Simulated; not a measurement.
# CH4FSi: results and run times by method

CH4FSi has 7 atoms, and is taken here with a charge of −1 and with spin multiplicity 1. A run at the CCSD(T)/def2-TZVPPD level (193 basis functions) finished in 48 s, on 2 threads of an Arm Neoverse V1. Every run below took under a minute.

Neighbour distances: Si–C 1.80 Å, C–F 1.44 Å, Si–H 1.51 to 1.55 Å, C–H 1.10 Å. Single points, computed with an electronic-structure code. Settings: def2-TZVPPD (193 functions). Each run used 2 threads of an Arm Neoverse V1.

| Method | Energy (hartree) | Correlation energy (hartree) | HOMO–LUMO gap (eV) | Wall time | Notes |
| --- | --- | --- | --- | --- | --- |
| PBE-D4 | −429.56989 | – | – | 2.0 s |  |
| r²SCAN-D4 | −429.77135 | – | – | 4.1 s |  |
| B3LYP-D4 | −429.90433 | – | – | 3.1 s |  |
| PBE0-D4 | −429.59821 | – | 3.62 | 2.5 s |  |
| ωB97M-V | −429.79132 | – | – | 10 s |  |
| CCSD(T) | −429.18032 | −0.62532 | – | 48 s | 7 frozen orbitals |

On like hardware and at like settings, r²SCAN-D4 took about 2.1 times as long as PBE-D4, ωB97M-V about 5.1 times and CCSD(T) about 24 times. The highest filled level lies above zero in at least one run, where the extra charge is then held only by the finite basis.

The CCSD(T) run was launched with `dft run in.yaml --threads 2 --pin off --events-out ev --progress --plain --max-ram 4352MiB`.

Times are wall-clock times, each measured once on a shared host, where other jobs can slow it. The times of the program are those of a development build of December 2026. Unless noted, its times include a search for a lower state from other starts. Results belong to these settings; their convergence is not shown here.
